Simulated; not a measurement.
# How long does PBE0 take for CH3CdFS?

CH3CdFS (SMILES C[S][Cd][F]) has 7 atoms, and is taken here as neutral and with spin multiplicity 3, which need not be its ground state. A run at the PBE0/def2-TZVPD level (190 basis functions) finished in 6.9 s, on 2 threads of an Intel Xeon 6975P-C (Granite Rapids). Every run below took under ten seconds.

Neighbour distances: Cd–S 2.33 Å, Cd–F 1.93 Å, C–S 1.83 Å, C–H 1.10 Å. Single point, run with an electronic-structure code. Settings: def2-TZVPD (190 functions); unrestricted; core potential. PBE0 took 6.9 s on 2 threads of an Intel Xeon 6975P-C (Granite Rapids). Result: energy −705.39924 hartree.

Another geometry was used too. Neighbour distances: Cd–S 2.37 Å, Cd–F 1.99 Å, C–S 1.83 Å, C–H 1.09 Å. Single point, run with an electronic-structure code. Settings: def2-SVP (92 functions); unrestricted; no search from other starts; core potential. r²SCAN-D4 took 2.1 s on 2 threads of an Intel Xeon 6975P-C (Granite Rapids). Result: energy −705.33081 hartree.

The PBE0/def2-TZVPD run was launched with `dft run input.yaml --threads 2 --pin off --max-ram 5220MiB --events-out events.jsonl --progress --plain --runs-dir runs`.

Each time is the wall time of a single run on a host shared with other jobs, which makes it rough. The program was a development build of December 2026, and later builds may differ in speed. Unless noted, its times include a search for a lower state from other starts. The results hold for the settings shown, and need not be converged.
